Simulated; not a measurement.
# Al2Ge at 12 levels of theory: results, times and hardware

Al2Ge has 3 atoms, and is taken here as neutral and with spin multiplicity 1. A run at the CCSDTQ/cc-pVDZ level (63 basis functions) needed 13 s, on one NVIDIA H100 GPU and 2 threads of an AMD EPYC 7R13 (Zen 3). Every run below took under five minutes.

Neighbour distances: Al–Ge 2.43 Å, Al–Al 2.45 Å. Single points, computed with an electronic-structure code. Settings: cc-pVDZ (63 functions).

| Method | Energy (hartree) | Correlation energy (hartree) | Dipole (D) | Wall time | Hardware | Notes |
| --- | --- | --- | --- | --- | --- | --- |
| BLYP | −2561.84433 | – | – | 17 s | 1 thread, AMD EPYC 7R13 (Zen 3) | unrestricted |
| PBE | −2561.19904 | – | – | 18 s | 1 thread, AMD EPYC 7R13 (Zen 3) | unrestricted |
| r²SCAN | −2561.70961 | – | 1.12 | 67 s | 1 thread, AMD EPYC 7R13 (Zen 3) | unrestricted; also forces |
| HF | −2559.11261 | – | – | 14 s | 1 thread, AMD EPYC 7R13 (Zen 3) | unrestricted |
| B3LYP | −2561.85529 | – | – | 18 s | 1 thread, AMD EPYC 7R13 (Zen 3) | unrestricted |
| PBE0 | −2561.28944 | – | 1.07 | 16 s | 1 thread, AMD EPYC 7R13 (Zen 3) | unrestricted; also forces |
| ωB97M-V | −2561.62980 | – | 1.42 | 45 s | 1 thread, AMD EPYC 7R13 (Zen 3) | unrestricted; also forces |
| B2PLYP | −2561.11778 | – | – | 21 s | 1 thread, AMD EPYC 7R13 (Zen 3) | 24 frozen orbitals; unrestricted |
| RPA@PBE | −2559.42053 | −0.34520 | – | 25 s | 1 thread, AMD EPYC 7R13 (Zen 3) | 24 frozen orbitals; unrestricted |
| CCSD(T) | −2559.33435 | −0.24927 | – | 6.0 s | 1 thread, AMD EPYC 7R13 (Zen 3) | 24 frozen orbitals; also forces |
| CCSDT(Q) | −2559.33892 | −0.25384 | – | 13 s | 1 thread, AMD EPYC 7R13 (Zen 3) | 24 frozen orbitals |
| CCSDTQ | −2559.33854 | −0.25346 | – | 13 s | 1 × NVIDIA H100 + 2 threads, AMD EPYC 7R13 (Zen 3) | 24 frozen orbitals |

No ratio to PBE is drawn for the higher levels, because of different hardware or settings or searches for a lower state. ⟨S²⟩ of the unrestricted determinant reaches 1.18, against 0.00 for a pure spin state. CCSDTQ lies 4.19 millihartree below CCSD(T). The T1 diagnostic reaches 0.050, so coupled cluster is less dependable here than usual.

The CCSDTQ run was launched with `dft run in.yaml --threads 2 --pin off --events-out ev --progress --plain --max-ram 16896MiB --backend cuda --devices 0, --max-vram 18GiB`.

Each time is the wall time of a single run on a host shared with other jobs, which makes it rough. Other jobs may have used the GPU too. The times of the program are those of a development build of December 2026. Unless noted, its times include a search for a lower state from other starts. Results belong to these settings; their convergence is not shown here.
